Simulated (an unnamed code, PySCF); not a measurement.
# What r²SCAN and CCSD(T) cost for C4H9P

C4H9P (SMILES CC1PC1C) has 14 atoms, and is taken here as neutral and with spin multiplicity 1. A run at the CCSD(T)/def2-SVP level (119 basis functions) finished in 20 s in the unnamed code, on 2 threads of an Intel Xeon at 2.7 GHz.

Neighbour distances: C–P 1.89 Å, C–C 1.49 to 1.51 Å, P–H 1.43 Å, C–H 1.10 Å. Single points, run with the unnamed code. Hardware for each run: 2 threads of an Intel Xeon at 2.7 GHz.
- MP2 (def2-TZVPP, 292 functions; 9 frozen orbitals): 17 s; energy −498.33744 hartree, correlation energy −0.85092 hartree
- CCSD(T) (def2-SVP, 119 functions; 9 frozen orbitals): 20 s; energy −497.98320 hartree, correlation energy −0.78278 hartree

No ratio is drawn from the two times, since the runs differ in settings.

Another geometry was used too. Neighbour distances: C–P 1.86 Å, C–C 1.50 to 1.51 Å, P–H 1.40 Å, C–H 1.09 Å. NMR calculation, computed with PySCF 2.14.0 (with in-house routines). Settings: pcSseg-1 (137 functions); density fitting; X3LYP. Result: mean C shielding 156.7 ppm, mean H shielding 30.67 ppm, HOMO–LUMO gap 7.47 eV.

Neighbour distances: C–P 1.86 Å, C–C 1.50 to 1.51 Å, P–H 1.40 Å, C–H 1.09 Å. Single point, computed with the unnamed code. Settings: def2-SVP (119 functions); no search from other starts. r²SCAN-D4 took 2.9 s on 2 threads of an Intel Xeon at 2.7 GHz. Result: energy −498.82561 hartree.

The CCSD(T)/def2-SVP run was launched with `dft run input.yaml --threads 2 --pin off --max-ram 4350MiB --events-out events.jsonl --progress --plain --runs-dir runs`.

Each time is the wall time of a single run on a shared host, where other jobs can slow it. The unnamed code was a development build of December 2026, and later builds may differ in speed. Unless noted, its times include a search for a lower state from other starts. Results belong to these settings; their convergence is not shown here.
